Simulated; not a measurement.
# C3H11NSn: results and run times by method

C3H11NSn (SMILES CC[CH2][SnH-][NH3+]) has 16 atoms, and is taken here as neutral and with spin multiplicity 3, which need not be its ground state. A run at the PBE0/def2-SVPD level (200 basis functions) needed 15 s, on 2 threads of an Arm Neoverse V1. Every run below took under a minute.

Neighbour distances include: Sn–N 2.45 Å, Sn–C 2.26 Å, C–C 1.53 Å, Sn–H 1.80 Å. Single point, computed with an electronic-structure code. Settings: def2-SVPD (200 functions); unrestricted; core potential. PBE0 took 15 s on 2 threads of an Arm Neoverse V1. Result: energy −389.55581 hartree.

Another geometry was used too. Neighbour distances include: Sn–N 2.45 Å, Sn–C 2.28 Å, C–C 1.52 to 1.53 Å, Sn–H 1.80 Å. Single point, computed with an electronic-structure code. Settings: def2-SVP (137 functions); unrestricted; no search from other starts; core potential. r²SCAN-D4 took 6.9 s on 2 threads of an Arm Neoverse V1. Result: energy −389.71678 hartree.

The PBE0/def2-SVPD run was launched with `dft run input.yaml --threads 2 --pin off --max-ram 4350MiB --events-out events.jsonl --progress --plain --runs-dir runs`.

Each time is the wall time of a single run on a shared host, where other jobs can slow it. The program was a development build of December 2026, and later builds may differ in speed. Unless noted, its times include a search for a lower state from other starts. The results hold for the settings shown, and need not be converged.
